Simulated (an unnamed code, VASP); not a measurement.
NaMgBr3 at 3 levels of theory: results, times and hardware

The system is a crystal of composition NaMgBr3. A run at the HSE06 level (5 atoms, 4×4×4 k mesh) took 29 s in the unnamed code, on 4 threads of an Arm Neoverse V2.

Cell: 5 atoms, space group Pm-3m, edges of 5.269 Å, angles of 90°, 29.25 Å³ per atom. Single points with forces and stress, run with the unnamed code. Settings: no spin polarisation.

Method  Basis        k mesh  Gap (eV)  Pressure (GPa)  Wall time  Hardware                    Notes
PBE     PAW, 420 eV  6×6×6   2.85      0.7             1.3 s      4 threads, Arm Neoverse V2  also bands on a path
r²SCAN  PAW, 500 eV  4×4×4   3.67      0.0             3.6 s      2 threads, Arm Neoverse V1
HSE06   PAW, 420 eV  4×4×4   4.04      0.1             29 s       4 threads, Arm Neoverse V2  also bands on a path

No ratio to PBE is drawn for r²SCAN or HSE06, since the runs differ in hardware or settings.

The cell is the same as above. Single points, computed with VASP 6.6.1. Settings: plane waves to 520 eV with PAW (Br, Mg, Na_pv); no spin polarisation.

Method  k mesh  Gap (eV)  Pressure (GPa)  Hardware                                                 Notes
PBE     6×6×6   2.83      0.6             1 MPI rank, Intel Xeon Platinum 8488C (Sapphire Rapids)
r²SCAN  4×4×4   3.63      −0.1            1 MPI rank, Intel Xeon Platinum 8488C (Sapphire Rapids)
HSE06   4×4×4   3.99      0.0             1 MPI rank, AMD EPYC (Zen 3)                             PRECFOCK = Fast

The HSE06 (unnamed code) run was launched with:
    dft run input.yaml --threads 4 --pin off --max-ram 4608MiB --backend cpu --events-out ev --progress --plain --runs-dir out

Times are wall-clock times, each measured once on a shared host, where other jobs can slow it. The unnamed code was a development build of December 2026, and later builds may differ in speed. Gaps are read on the k mesh, which can miss the band edges. Results belong to these settings; their convergence is not shown here.
